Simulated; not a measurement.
# How long does PBE0 take for AlSiH3SF2?

AlSiH3SF2 has 8 atoms, and is taken here as neutral and with spin multiplicity 3, which need not be its ground state. A run at the PBE0-D4/def2-TZVP level (191 basis functions) took 11 s, on 4 threads of an Arm Neoverse N1. Every run below took under a minute.

Neighbour distances: Si–S 2.17 Å, Al–S 2.15 Å, Al–F 1.65 to 1.66 Å, Si–H 1.49 Å. Single points, run with an electronic-structure code. Settings: def2-TZVP (191 functions); unrestricted; no search from other starts. Each run used 4 threads of an Arm Neoverse N1.
- PBE-D4 (started from an earlier run): 5.0 s; energy −1131.11581 hartree
- r²SCAN-D4 (started from an earlier run): 13 s; energy −1131.59552 hartree
- PBE0-D4: 11 s; energy −1131.18973 hartree

No ratio to PBE-D4 is drawn for r²SCAN-D4 or PBE0-D4, because of different settings or a start from an earlier run.

The PBE0-D4 run was launched with `dft run in.yaml --threads 4 --pin off --events-out ev --progress --plain --max-ram 3916MiB`.

Times are wall-clock times, each measured once on a shared host, where other jobs can slow it. The times of the program are those of a development build of December 2026. The results hold for the settings shown, and need not be converged.
